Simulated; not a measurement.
# What PBE and PBE0 cost for Sn13H20

Sn13H20 has 33 atoms, and is taken here with a charge of −1 and with spin multiplicity 2. A run at the PBE0-D4/def2-TZVP level (770 basis functions) finished in 20 s, on one NVIDIA H100 GPU and 2 threads of an AMD EPYC 7R13 (Zen 3).

Neighbour distances: Sn–Sn 2.81 to 2.82 Å, Sn–H 1.73 to 1.74 Å. Single points, computed with an electronic-structure code. Settings: def2-TZVP (770 functions); unrestricted; no search from other starts; density fitting; core potential. Each one ran with one NVIDIA H100 GPU and 2 threads of an AMD EPYC 7R13 (Zen 3).
- BLYP-D4 (started from an earlier run): 12 s; energy −2797.57546 hartree
- PBE-D4 (started from an earlier run): 11 s; energy −2798.22340 hartree
- PBE0-D4: 20 s; energy −2798.36024 hartree

No ratio to PBE-D4 is drawn for PBE0-D4, since the runs differ in settings.

The PBE0-D4 run was launched with `dft run in.yaml --threads 2 --pin off --events-out ev --progress --plain --max-ram 32768MiB --backend cuda --devices 0, --max-vram 18GiB`.

Each time is the wall time of a single run on a host shared with other jobs, which makes it rough. Other jobs may have used the GPU too. The times of the program are those of a development build of December 2026. The results hold for the settings shown, and need not be converged.
